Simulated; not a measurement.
# The cost of calculations on La3YS4

The system is a crystal of composition La3YS4. A relaxation of cell and atoms at the r²SCAN level (8 atoms, 6×6×4 k mesh) finished in 83 s, on 4 threads of an Intel Xeon Platinum 8259CL (Cascade Lake). Every run below took under five minutes.

Starting cell: 8 atoms, space group C2/m, edges of 4.097, 7.096 and 7.096 Å, angles of 99.6°, 90° and 106.8°, 24.31 Å³ per atom. Relaxations of cell and atoms, run with an electronic-structure code. Settings: no spin polarisation. Each one ran with 4 threads of an Intel Xeon Platinum 8259CL (Cascade Lake).

| Method | Basis | k mesh | Relaxed volume (Å³/atom) | Gap (eV) | Wall time |
| --- | --- | --- | --- | --- | --- |
| PBE | PAW, 420 eV | 6×6×4 | 24.36 | none | 46 s |
| PBEsol | PAW, 420 eV | 10×10×6 | 23.37 | none | 2.9 min |
| r²SCAN | PAW, 500 eV | 6×6×4 | 24.40 | none | 83 s |

No ratio to PBE is drawn for r²SCAN, since the runs differ in settings.

The r²SCAN run was launched with `dft run input.yaml --threads 4 --pin off --max-ram 6144MiB --backend cpu --events-out ev --progress --plain --runs-dir out`.

Each time is the wall time of a single run on a host shared with other jobs, which makes it rough. The program was a development build of December 2026, and later builds may differ in speed. Results belong to these settings; their convergence is not shown here.
